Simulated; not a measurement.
# How long does r²SCAN take for Si2HOF2?

Si2HOF2 (SMILES O=[SiH][Si](F)F) has 6 atoms, and is taken here as neutral and with spin multiplicity 2. A run at the r²SCAN-D4/def2-SVP level (83 basis functions) took 2.2 s, on 1 thread of an Intel Xeon 6975P-C (Granite Rapids).

Neighbour distances: Si–Si 2.27 Å, Si–F 1.62 Å, Si–O 1.51 Å, Si–H 1.47 Å. Single points, run with an electronic-structure code. Settings: unrestricted. Each run used 1 thread of an Intel Xeon 6975P-C (Granite Rapids).

| Method | Basis | Energy (hartree) | Wall time | Notes |
| --- | --- | --- | --- | --- |
| r²SCAN-D4 | def2-SVP (83 functions) | −853.97010 | 2.2 s | no search from other starts |
| HF | STO-3G (34 functions) | −841.64933 | 0.64 s |  |

No cost ratio is given, since the runs differ in settings. ⟨S²⟩ of the unrestricted determinant reaches 1.32, against 0.75 for a pure spin state.

The r²SCAN-D4/def2-SVP run was launched with `dft run input.yaml --threads 1 --pin off --max-ram 2610MiB --events-out events.jsonl --progress --plain --runs-dir runs`.

Times are wall-clock times, each measured once on a shared host, where other jobs can slow it. The program was a development build of December 2026, and later builds may differ in speed. Unless noted, its times include a search for a lower state from other starts. The results hold for the settings shown, and need not be converged.
